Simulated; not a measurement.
# What PBE and HSE06 cost for W17S35F

The system is a supercell of composition W17S35F. A run at the HSE06 level (53 atoms, 1×1×1 shifted k mesh) took 76 s, on one NVIDIA H100 GPU and 2 threads of an AMD EPYC 7R13 (Zen 3), building on an earlier run. Every run below took under five minutes.

Cell: 53 atoms, edges of 9.381, 9.381 and 12.165 Å, angles of 90°, 90° and 120°, 17.49 Å³ per atom. Single points with forces, computed with an electronic-structure code. Settings: a 1×1×1 shifted k mesh; spin-polarised; total moment held. Hardware for each run: one NVIDIA H100 GPU and 2 threads of an AMD EPYC 7R13 (Zen 3).

| Method | Basis | Gap (eV) | Largest force (eV/Å) | Net moment (μB) | Wall time | Notes |
| --- | --- | --- | --- | --- | --- | --- |
| PBE | PAW (an earlier set), 550 eV | 0.23 | 0.025 | 1.00 | 4.7 s |  |
| r²SCAN | PAW (an earlier set), 500 eV | 0.36 | 0.318 | 1.00 | 9.0 s |  |
| HSE06 | PAW (an earlier set), 420 eV | 0.78 | 0.546 | 1.00 | 76 s | started from an earlier run; also populations, field gradients and analysis of states |

No ratio to PBE is drawn for r²SCAN or HSE06, since the runs differ in settings. At one k point in this cell, the results of HSE06 may be off.

Times are wall-clock times, each measured once on a host shared with other jobs, which makes it rough. Other jobs may have used the GPU too. The program was a development build of December 2026, and later builds may differ in speed. With spin, its times can include a search for a lower state. Gaps lie between the cell's highest filled and lowest empty level on the k mesh. The 1×1×1 mesh is coarse, and a denser one would cost more. Results belong to these settings; their convergence is not shown here.
